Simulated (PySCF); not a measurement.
# The cost of calculations on C3H6N2

C3H6N2 (SMILES NCC1C=N1) has 11 atoms, and is taken here as neutral and with spin multiplicity 1. An NMR calculation at the PBE0/pcSseg-1 level (115 basis functions) needed 5.8 s in PySCF, on 1 thread of an Arm Neoverse V2. Every run below took under a minute.

Neighbour distances: C–N 1.25 to 1.51 Å, C–C 1.45 to 1.52 Å, N–H 1.02 Å, C–H 1.06 to 1.10 Å. NMR calculations, run with PySCF 2.14.0 (with in-house routines). Settings: density fitting. Hardware for each run: 1 thread of an Arm Neoverse V2.
- BP86 (6-31G*, 82 functions; also fields on a grid): 13 s; mean C shielding 110.6 ppm, mean H shielding 29.43 ppm, HOMO–LUMO gap 3.45 eV
- PBE0 (pcSseg-1, 115 functions; also field gradients): 5.8 s; mean C shielding 97.9 ppm, mean H shielding 28.56 ppm, HOMO–LUMO gap 6.06 eV

No cost ratio is given, since the runs differ in settings.

Each time is the wall time of a single run on a shared host, where other jobs can slow it. Results belong to these settings; their convergence is not shown here.
